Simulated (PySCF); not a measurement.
# Timings for GeHClF2: RPA@PBE and G₀W₀@PBE0

The system is GeHClF2 in a periodic box. A run at the G₀W₀@PBE0 level (5 atoms, 1×1×1 k mesh) needed 91 s in PySCF, on 2 threads of an Intel Xeon at 2.7 GHz, building on an earlier run. Every run below took under five minutes.

Cell: 5 atoms, edges of 12.000 Å, angles of 90°. Single points, run with PySCF 2.14.0. Settings: Gaussian basis pob-tzvp-rev2 (all-electron); a 1×1×1 k mesh; no spin polarisation; integrals read from an earlier run. Each one ran with 2 threads of an Intel Xeon at 2.7 GHz.

| Method | Gap (eV) | Correlation energy (eV/atom) | Wall time | Notes |
| --- | --- | --- | --- | --- |
| RPA@PBE | – | −6.248 | 75 s | 16 frozen bands; time includes a second solve with a finite-size correction |
| G₀W₀@PBE0 | 13.94 | – | 91 s | 16 frozen bands |

No cost ratio is given, because of a start from an earlier run. The 13.94 eV of G₀W₀@PBE0 is a quasiparticle gap; its starting point has 9.19 eV.

The G₀W₀@PBE0 run was launched with `OMP_NUM_THREADS=2 python -u run.py > log`.

Times are wall-clock times, each measured once on a host shared with other jobs, which makes it rough. Gaps lie between the cell's highest filled and lowest empty level on the k mesh. The results hold for the settings shown, and need not be converged.
